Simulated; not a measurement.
# CH6AlMgSi: results and run times by method

CH6AlMgSi has 10 atoms, and is taken here as neutral and with spin multiplicity 2. A run at the r²SCAN-D4/def2-SVP level (98 basis functions) finished in 11 s, on 2 threads of an Intel Xeon at 2.5 GHz (Skylake/Cascade Lake). Every run below took under a minute.

Neighbour distances include: Al–Si 2.47 Å, Mg–Si 2.76 Å, Mg–Al 2.87 Å, Si–C 1.83 Å. Single points, run with an electronic-structure code. Settings: unrestricted. Each run used 2 threads of an Intel Xeon at 2.5 GHz (Skylake/Cascade Lake).
- r²SCAN-D4 (def2-SVP, 98 functions; no search from other starts): 11 s; energy −773.24021 hartree
- HF (STO-3G, 38 functions): 4.2 s; energy −762.49466 hartree

No ratio is drawn from the two times, since the runs differ in settings. A busy host probably lengthened the run of HF/STO-3G.

The r²SCAN-D4/def2-SVP run was launched with `dft run input.yaml --threads 2 --pin off --max-ram 4350MiB --events-out events.jsonl --progress --plain --runs-dir runs`.

Each time is the wall time of a single run on a host shared with other jobs, which makes it rough. The program was a development build of December 2026, and later builds may differ in speed. Unless noted, its times include a search for a lower state from other starts. Results belong to these settings; their convergence is not shown here.
